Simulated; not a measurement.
# The cost of calculations on C6H7NS

C6H7NS (SMILES CC=C1C=C(S)C=N1) has 15 atoms, and is taken here as neutral and with spin multiplicity 1. A run at the CCSD(T)/def2-SVP level (151 basis functions) needed 2.4 min, on 2 threads of an Intel Xeon at 2.5 GHz (Skylake/Cascade Lake). Every run below took under five minutes.

Neighbour distances include: C–S 1.76 Å, C–N 1.29 to 1.42 Å, C–C 1.36 to 1.49 Å, S–H 1.35 Å. Single points, run with an electronic-structure code. Each one ran with 2 threads of an Intel Xeon at 2.5 GHz (Skylake/Cascade Lake).

| Method | Basis | Energy (hartree) | Correlation energy (hartree) | Wall time | Notes |
| --- | --- | --- | --- | --- | --- |
| MP2 | def2-TZVPP (357 functions) | −684.66311 | −1.33247 | 66 s | 12 frozen orbitals |
| CCSD(T) | def2-SVP (151 functions) | −684.06684 | −1.19143 | 2.4 min | 12 frozen orbitals |

No ratio is drawn from the two times, since the runs differ in settings.

Another geometry was used too. Neighbour distances include: C–S 1.75 Å, C–N 1.28 to 1.40 Å, C–C 1.34 to 1.48 Å, S–H 1.33 Å. Single point, run with an electronic-structure code. Settings: def2-SVP (151 functions); no search from other starts. r²SCAN-D4 took 14 s on 2 threads of an Intel Xeon at 2.5 GHz (Skylake/Cascade Lake). Result: energy −685.22421 hartree, HOMO–LUMO gap 2.71 eV.

The CCSD(T)/def2-SVP run was launched with `dft run input.yaml --threads 2 --pin off --max-ram 5220MiB --events-out events.jsonl --progress --plain --runs-dir runs`.

Each time is the wall time of a single run on a host shared with other jobs, which makes it rough. The times of the program are those of a development build of December 2026. Unless noted, its times include a search for a lower state from other starts. The results hold for the settings shown, and need not be converged.
